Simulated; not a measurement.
# AlSiH4OF at 11 levels of theory: results, times and hardware

AlSiH4OF (SMILES O[SiH2][AlH][F]) has 8 atoms, and is taken here as neutral and with spin multiplicity 1. A run at the CCSD(T)/def2-TZVPP level (202 basis functions) finished in 27 s, on 2 threads of an Intel Xeon 6975P-C (Granite Rapids). Every run below took under a minute.

Neighbour distances include: Al–Si 2.46 Å, Si–O 1.66 Å, Al–F 1.66 Å, Si–H 1.49 to 1.50 Å. Single points, run with an electronic-structure code. Each one ran with 2 threads of an Intel Xeon 6975P-C (Granite Rapids).

| Method | Basis | Energy (hartree) | Correlation energy (hartree) | HOMO–LUMO gap (eV) | Dipole (D) | Wall time | Notes |
| --- | --- | --- | --- | --- | --- | --- | --- |
| LDA | def2-TZVPP (202 functions) | −706.18065 | – | 3.70 | – | 0.95 s |  |
| revPBE-D4 | def2-TZVPP (202 functions) | −709.43277 | – | 3.88 | – | 1.4 s |  |
| B97M-V | def2-TZVPP (202 functions) | −709.40565 | – | 4.20 | – | 4.6 s |  |
| r²SCAN-D4 | def2-TZVPP (202 functions) | −709.46438 | – | 4.32 | 0.72 | 3.0 s | also forces |
| CAM-B3LYP-D4 | def2-TZVPP (202 functions) | −709.56913 | – | 8.00 | – | 2.4 s |  |
| HSE06-D4 | def2-TZVPP (202 functions) | −709.16370 | – | 4.98 | – | 1.9 s |  |
| PBE0-D4 | def2-TZVPP (202 functions) | −709.18432 | – | 5.75 | – | 2.2 s |  |
| B2PLYP | def2-TZVPP (202 functions) | −709.25976 | – | – | – | 3.9 s | 12 frozen orbitals |
| MP2 | def2-QZVPP (374 functions) | −708.46934 | −0.75141 | – | – | 13 s | 12 frozen orbitals |
| RPA@PBE | def2-TZVPP (202 functions) | −708.76788 | −1.13235 | – | – | 3.5 s | 12 frozen orbitals |
| CCSD(T) | def2-TZVPP (202 functions) | −708.43704 | −0.74448 | – | – | 27 s | 12 frozen orbitals |

At the same numerical settings on the same kind of machine, B2PLYP/def2-TZVPP took about 2.8 times as long as revPBE-D4/def2-TZVPP, RPA@PBE/def2-TZVPP about 2.5 times and CCSD(T)/def2-TZVPP about 19 times. No ratio to revPBE-D4/def2-TZVPP is drawn for r²SCAN-D4/def2-TZVPP or MP2/def2-QZVPP, since the runs differ in settings.

The CCSD(T)/def2-TZVPP run was launched with `dft run in.yaml --threads 2 --pin off --events-out ev --progress --plain --max-ram 4352MiB`.

Times are wall-clock times, each measured once on a shared host, where other jobs can slow it. The times of the program are those of a development build of December 2026. Unless noted, its times include a search for a lower state from other starts. The results hold for the settings shown, and need not be converged.
